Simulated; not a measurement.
# Cd4H14S4: results and run times by method

Cd4H14S4 has 22 atoms, and is taken here with a charge of +1 and with spin multiplicity 2. A run at the PBE0-D4/def2-TZVP level (392 basis functions) needed 24 s, on one NVIDIA H100 GPU and 2 threads of an AMD EPYC 7R13 (Zen 3). Every run below took under a minute.

Neighbour distances include: Cd–Cd 3.06 to 3.16 Å, Cd–S 2.54 to 3.07 Å, Cd–H 1.69 to 1.90 Å, S–H 1.36 to 1.45 Å. No bond of normal length joins Cd4H12S4 and H2, which come within 2.40 Å. Single points, run with an electronic-structure code. Settings: def2-TZVP (392 functions); unrestricted; no search from other starts; core potential. Each run used one NVIDIA H100 GPU and 2 threads of an AMD EPYC 7R13 (Zen 3).

| Method | Energy (hartree) | Wall time | Notes |
| --- | --- | --- | --- |
| PBE-D4 | −2271.30768 | 8.5 s | started from an earlier run |
| CAM-B3LYP-D4 | −2271.87819 | 12 s | started from an earlier run |
| PBE0-D4 | −2271.38810 | 24 s |  |

No ratio to PBE-D4 is drawn for CAM-B3LYP-D4 or PBE0-D4, because of different settings or a start from an earlier run.

The PBE0-D4 run was launched with `dft run in.yaml --threads 2 --pin off --events-out ev --progress --plain --max-ram 20480MiB --backend cuda --devices 0, --max-vram 18GiB`.

Each time is the wall time of a single run on a shared host, where other jobs can slow it. Other jobs may have used the GPU too. The program was a development build of December 2026, and later builds may differ in speed. The results hold for the settings shown, and need not be converged.
